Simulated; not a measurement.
# How long does CCSD(T) take for C6H5Br?

C6H5Br has 12 atoms, and is taken here with a charge of +1 and with spin multiplicity 2. A run at the CCSD(T)/def2-TZVPP level (304 basis functions) finished in 1.7 min, on one NVIDIA H100 GPU and 2 threads of an AMD EPYC 7R13 (Zen 3).

Neighbour distances: C–Br 1.89 Å, C–C 1.39 Å, C–H 1.08 Å. Single points, computed with an electronic-structure code. Settings: unrestricted. Hardware for each run: one NVIDIA H100 GPU and 2 threads of an AMD EPYC 7R13 (Zen 3).

| Method | Basis | Energy (hartree) | Correlation energy (hartree) | Wall time | Notes |
| --- | --- | --- | --- | --- | --- |
| PBE-D4 | def2-TZVPP (304 functions) | −2804.88867 | – | 11 s |  |
| r²SCAN-D4 | def2-TZVPP (304 functions) | −2805.41528 | – | 15 s |  |
| B3LYP-D4 | def2-TZVPP (304 functions) | −2805.61324 | – | 12 s |  |
| PBE0-D4 | def2-TZVPP (304 functions) | −2804.99204 | – | 12 s |  |
| ωB97M-V | def2-TZVPP (304 functions) | −2805.31685 | – | 23 s |  |
| B2PLYP | def2-TZVPP (304 functions) | −2804.96941 | – | 32 s | 15 frozen orbitals |
| MP2 | def2-QZVPP (581 functions) | −2803.91445 | −1.53281 | 39 s | 15 frozen orbitals |
| CCSD(T) | def2-TZVPP (304 functions) | −2803.58517 | −1.26238 | 1.7 min | 15 frozen orbitals |

No ratio to PBE-D4/def2-TZVPP is drawn for the higher levels, because of different settings or searches for a lower state. ⟨S²⟩ of the unrestricted determinant reaches 0.92, against 0.75 for a pure spin state.

The CCSD(T)/def2-TZVPP run was launched with `dft run in.yaml --threads 2 --pin off --events-out ev --progress --plain --max-ram 22528MiB --backend cuda --devices 0, --max-vram 18GiB`.

Each time is the wall time of a single run on a host shared with other jobs, which makes it rough. Other jobs may have used the GPU too. The program was a development build of December 2026, and later builds may differ in speed. Unless noted, its times include a search for a lower state from other starts. The results hold for the settings shown, and need not be converged.
